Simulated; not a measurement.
# Timings for Ga64SiAs63: PBEsol and r²SCAN

The system is a supercell of composition Ga64SiAs63 with a charge of −2 per cell. A run at the r²SCAN level (128 atoms, 1×1×1 shifted k mesh) finished in 30 s, on one NVIDIA GB200 GPU and 8 threads of an Arm Neoverse V2. Every run below took under a minute.

Cell: 128 atoms, edges of 16.009 Å, angles of 60°, 22.67 Å³ per atom. Single point with forces, populations and analysis of states, run with an electronic-structure code. Settings: plane waves to 500 eV with PAW; a 1×1×1 shifted k mesh; spin-polarised; symmetry off. r²SCAN took 30 s on one NVIDIA GB200 GPU and 8 threads of an Arm Neoverse V2. Result: gap 0.03 eV, largest force 0.046 eV/Å, net moment 0.59 μB.

Starting cell: 128 atoms, edges of 16.009 Å, angles of 60°, 22.67 Å³ per atom. Its atoms' positions may differ from those above. Relaxation of the atoms, run with an electronic-structure code. Further output: populations. Settings: plane waves to 420 eV with PAW; a 1×1×1 shifted k mesh; spin-polarised; symmetry off. PBEsol took 18 s on one NVIDIA GB200 GPU and 8 threads of an Arm Neoverse V2. Result: no gap.

The r²SCAN run was launched with `dft run in.yaml --threads 8 --pin off --max-ram 118750MiB --runs-dir r --events-out ev --progress --plain --backend cuda --devices 0, --max-vram 170GiB`.

Times are wall-clock times, each measured once on a host shared with other jobs, which makes it rough. Other jobs may have used the GPU too. The program was a development build of December 2026, and later builds may differ in speed. With spin, its times can include a search for a lower state. Gaps lie between the cell's highest filled and lowest empty level on the k mesh. The 1×1×1 mesh is coarse, and a denser one would cost more. Some runs may not have reached the lowest state. The results hold for the settings shown, and need not be converged.
